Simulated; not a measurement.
# How long does r²SCAN take for C2H2GaN?

C2H2GaN has 6 atoms, and is taken here as neutral and with spin multiplicity 1. A run at the r²SCAN-D4/def2-SVP level (84 basis functions) took 1.5 s, on 2 threads of an Arm Neoverse V1.

Neighbour distances: Ga–N 2.10 Å, Ga–C 2.22 Å, C–N 1.34 to 1.36 Å, C–C 1.44 Å. No bond of normal length joins C2GaN, H and H, which come within 0.82 Å. Single points, run with an electronic-structure code. Each run used 2 threads of an Arm Neoverse V1.

| Method | Basis | Energy (hartree) | Wall time | Notes |
| --- | --- | --- | --- | --- |
| r²SCAN-D4 | def2-SVP (84 functions) | −2056.37316 | 1.5 s | no search from other starts |
| HF | STO-3G (35 functions) | −2030.28189 | 0.50 s |  |

No ratio is drawn from the two times, since the runs differ in settings.

The r²SCAN-D4/def2-SVP run was launched with `dft run input.yaml --threads 2 --pin off --max-ram 4350MiB --events-out events.jsonl --progress --plain --runs-dir runs`.

Each time is the wall time of a single run on a shared host, where other jobs can slow it. The times of the program are those of a development build of December 2026. Unless noted, its times include a search for a lower state from other starts. Results belong to these settings; their convergence is not shown here.
